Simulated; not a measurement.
# How long does r²SCAN take for C2H5Zn?

C2H5Zn has 8 atoms, and is taken here as neutral and with spin multiplicity 2. A run at the r²SCAN-D4/def2-SVP level (84 basis functions) finished in 1.0 s, on 2 threads of an AMD EPYC 9R45 (Zen 5).

Neighbour distances: C–C 1.33 Å, Zn–H 1.71 Å, C–H 1.08 Å. No bond of normal length joins C2H4 and ZnH, which come within 2.71 Å. Single points, run with an electronic-structure code. Settings: unrestricted. Hardware for each run: 2 threads of an AMD EPYC 9R45 (Zen 5).
- r²SCAN-D4 (def2-SVP, 84 functions; no search from other starts): 1.0 s; energy −1858.12805 hartree
- HF (STO-3G, 33 functions): 0.86 s; energy −1835.06887 hartree

No ratio is drawn from the two times, since the runs differ in settings. ⟨S²⟩ of the unrestricted determinant reaches 2.05, against 0.75 for a pure spin state.

The r²SCAN-D4/def2-SVP run was launched with `dft run input.yaml --threads 2 --pin off --max-ram 4350MiB --events-out events.jsonl --progress --plain --runs-dir runs`.

Times are wall-clock times, each measured once on a shared host, where other jobs can slow it. The times of the program are those of a development build of December 2026. Unless noted, its times include a search for a lower state from other starts. Results belong to these settings; their convergence is not shown here.
